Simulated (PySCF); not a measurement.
# The cost of calculations on C2H6Cl2Si2

C2H6Cl2Si2 (SMILES ClC=C[SiH2][SiH2]Cl) has 12 atoms, and is taken here as neutral and with spin multiplicity 1. An NMR calculation at the B3LYP/pcSseg-1 level (160 basis functions) took 14 s in PySCF, on 1 thread of an Arm Neoverse V2. Every run below took under a minute.

Neighbour distances include: Si–Cl 2.08 Å, Si–Si 2.34 Å, C–Cl 1.72 Å, Si–C 1.87 Å. NMR calculations, computed with PySCF 2.14.0 (with in-house routines). Settings: pcSseg-1 (160 functions); density fitting.
- KT2: 19 s on 1 thread of an Arm Neoverse V2; mean C shielding 54.8 ppm, mean H shielding 25.91 ppm, HOMO–LUMO gap 4.82 eV
- PBE: 18 s on 1 thread of an Arm Neoverse V2; mean C shielding 43.3 ppm, mean H shielding 25.86 ppm, HOMO–LUMO gap 4.77 eV
- B3LYP: 14 s on 1 thread of an Arm Neoverse V2; mean C shielding 39.3 ppm, mean H shielding 26.22 ppm, HOMO–LUMO gap 6.44 eV
- PBE0: 23 s on 1 thread of an Arm Neoverse N1; mean C shielding 45.4 ppm, mean H shielding 26.01 ppm, HOMO–LUMO gap 6.88 eV

At the same numerical settings on the same kind of machine, B3LYP took about 0.80 times as long as PBE. A ratio under one can come from fewer iterations or a quieter host. No ratio to PBE is drawn for PBE0, since the runs differ in hardware.

Times are wall-clock times, each measured once on a shared host, where other jobs can slow it. Results belong to these settings; their convergence is not shown here.
